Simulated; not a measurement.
CH3NSe: results and run times by method

CH3NSe (SMILES N.[C][Se]) has 6 atoms, and is taken here as neutral and with spin multiplicity 1. A run at the CCSD(T)/pcseg-1 level (70 basis functions) finished in 10 s, on 1 thread of an Intel Xeon at 2.5 GHz (Skylake/Cascade Lake). Every run below took under a minute.

Neighbour distances: C–Se 1.66 Å, N–H 1.01 Å. No bond of normal length joins NH3 and CSe, which come within 2.40 Å. Single points, run with an electronic-structure code. Each run used 1 thread of an Intel Xeon at 2.5 GHz (Skylake/Cascade Lake).

Method             Basis                    Energy (hartree)  Correlation energy (hartree)  Wall time  Notes
PBE-D3(BJ)-ATM     pcseg-1 (70 functions)   −2495.35152       –                             3.6 s
PBEsol-D3(BJ)-ATM  cc-pVTZ (145 functions)  −2493.71949       –                             5.1 s
B97M-V             pcseg-1 (70 functions)   −2495.34465       –                             10 s
HF                 cc-pVTZ (145 functions)  −2493.87384       –                             4.8 s
B3LYP              pcseg-1 (70 functions)   −2495.85713       –                             4.8 s
HSE06-D3(BJ)       cc-pVTZ (145 functions)  −2495.78496       –                             8.2 s
ωB97M-V            pcseg-1 (70 functions)   −2495.62355       –                             13 s
B2PLYP             pcseg-1 (70 functions)   −2495.28007       –                             5.7 s      11 frozen orbitals
MP2                cc-pVTZ (145 functions)  −2494.47128       −0.59742                      9.9 s      11 frozen orbitals
RPA@PBE            cc-pVTZ (145 functions)  −2494.78913       −0.96195                      17 s       11 frozen orbitals
CCSD(T)            pcseg-1 (70 functions)   −2493.93329       −0.47689                      10 s       11 frozen orbitals

With matching settings and hardware, HSE06-D3(BJ)/cc-pVTZ took about 1.6 times as long as PBEsol-D3(BJ)-ATM/cc-pVTZ, and MP2/cc-pVTZ about 1.9 times. No ratio to PBEsol-D3(BJ)-ATM/cc-pVTZ is drawn for the other higher levels, because of different settings or searches for a lower state. A busy host probably lengthened the run of PBE-D3(BJ)-ATM/pcseg-1.

The CCSD(T)/pcseg-1 run was launched with:
    dft run job.yaml --threads 1 --pin off --max-ram 2610MiB --events-out events.jsonl --progress --plain --runs-dir runs

Each time is the wall time of a single run on a host shared with other jobs, which makes it rough. The times of the program are those of a development build of December 2026. Unless noted, its times include a search for a lower state from other starts. The results hold for the settings shown, and need not be converged.
